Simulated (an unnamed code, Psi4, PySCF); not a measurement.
# BSiH3OCl2: results and run times by method

BSiH3OCl2 (SMILES [SiH3]OB(Cl)Cl) has 8 atoms, and is taken here as neutral and with spin multiplicity 1. A run at the CCSD(T)/def2-TZVPP level (230 basis functions) finished in 86 s in the unnamed code, on 4 threads of an Arm Neoverse V2.

Neighbour distances: Si–O 1.67 Å, B–Cl 1.75 to 1.76 Å, B–O 1.33 Å, Si–H 1.48 Å. Single points, computed with the unnamed code. Each one ran with 4 threads of an Arm Neoverse V2.

| Method | Basis | Energy (hartree) | Correlation energy (hartree) | HOMO–LUMO gap (eV) | Dipole (D) | Wall time | Notes |
| --- | --- | --- | --- | --- | --- | --- | --- |
| BLYP-D4 | def2-TZVPP (230 functions) | −1312.00260 | – | 5.97 | – | 1.8 s |  |
| revPBE-D4 | def2-TZVPP (230 functions) | −1311.77471 | – | 6.02 | – | 1.9 s |  |
| B97M-V | def2-TZVPP (230 functions) | −1311.70208 | – | 6.90 | – | 6.5 s |  |
| r²SCAN-D4 | def2-TZVPP (230 functions) | −1311.88584 | – | 6.67 | 1.70 | 4.7 s | also forces |
| HSE06-D4 | def2-TZVPP (230 functions) | −1311.45926 | – | 7.61 | – | 3.2 s |  |
| PBE0-D4 | def2-TZVPP (230 functions) | −1311.48683 | – | 8.40 | – | 2.9 s |  |
| r²SCAN0-D4 | def2-TZVPP (230 functions) | −1311.86469 | – | 8.85 | – | 5.5 s |  |
| B2PLYP | def2-TZVPP (230 functions) | −1311.57247 | – | – | – | 4.5 s | 17 frozen orbitals |
| MP2 | def2-QZVPP (414 functions) | −1310.43202 | −0.90140 | – | – | 14 s | 17 frozen orbitals |
| RPA@PBE | def2-TZVPP (230 functions) | −1310.79833 | −1.37182 | – | – | 4.1 s | 17 frozen orbitals |
| CCSD(T) | def2-TZVPP (230 functions) | −1310.40619 | −0.91506 | – | – | 86 s | 17 frozen orbitals |

At the same numerical settings on the same kind of machine, B2PLYP/def2-TZVPP took about 2.5 times as long as BLYP-D4/def2-TZVPP, RPA@PBE/def2-TZVPP about 2.3 times and CCSD(T)/def2-TZVPP about 49 times. No ratio to BLYP-D4/def2-TZVPP is drawn for r²SCAN-D4/def2-TZVPP or MP2/def2-QZVPP, since the runs differ in settings.

Another geometry was used too. Neighbour distances: B–Cl 1.75 to 1.76 Å, Si–O 1.67 Å, B–O 1.33 Å, Si–H 1.48 Å. Single points, run with PySCF 2.14.0. Settings: def2-TZVPP (230 functions); density fitting. Each one ran with 2 threads of an Intel Xeon Platinum 8488C (Sapphire Rapids).

| Method | Energy (hartree) | Correlation energy (hartree) | HOMO–LUMO gap (eV) | Dipole (D) | Notes |
| --- | --- | --- | --- | --- | --- |
| PBE-D4 | −1311.37659 | – | 5.96 | 1.68 |  |
| r²SCAN-D4 | −1311.88601 | – | 6.66 | 1.71 |  |
| B3LYP-D4 | −1312.09207 | – | 7.91 | 1.73 |  |
| B2PLYP | −1311.57242 | – | – | – | 17 frozen orbitals |
| MP2 | −1310.31857 | −0.82751 | – | – | 17 frozen orbitals |
| CCSD(T) | −1310.40723 | −0.91617 | – | – | 17 frozen orbitals |

MP2 gives 90 % of the correlation energy of CCSD(T).

Neighbour distances: Si–O 1.67 Å, B–Cl 1.75 to 1.76 Å, B–O 1.33 Å, Si–H 1.48 Å. Single points, computed with Psi4 1.11. Settings: density fitting. Hardware for each run: 2 threads of an Intel Xeon Platinum 8259CL (Cascade Lake).

| Method | Basis | Energy (hartree) | Correlation energy (hartree) | HOMO–LUMO gap (eV) | Dipole (D) | Notes |
| --- | --- | --- | --- | --- | --- | --- |
| PBE-D4 | def2-TZVPP (230 functions) | −1311.37660 | – | 5.96 | 1.67 |  |
| r²SCAN-D4 | def2-TZVPP (230 functions) | −1311.88576 | – | 6.67 | 1.70 |  |
| ωB97M-V | def2-TZVPP (230 functions) | −1311.92538 | – | 12.79 | 1.70 |  |
| MP2 | def2-QZVPP (414 functions) | −1310.43150 | −0.90108 | – | – | 17 frozen orbitals; density fitting for correlation |
| CCSD(T) | def2-TZVPP (230 functions) | −1310.40724 | −0.91627 | – | – | 17 frozen orbitals; density fitting for correlation |

No ratio to PBE-D4/def2-TZVPP is drawn for the higher levels, since the runs differ in settings.

The CCSD(T)/def2-TZVPP (unnamed code) run was launched with `dft run in.yaml --threads 4 --pin off --events-out ev --progress --plain --max-ram 10444MiB`.

Times are wall-clock times, each measured once on a host shared with other jobs, which makes it rough. The times of the unnamed code are those of a development build of December 2026. Unless noted, its times include a search for a lower state from other starts. Results belong to these settings; their convergence is not shown here.
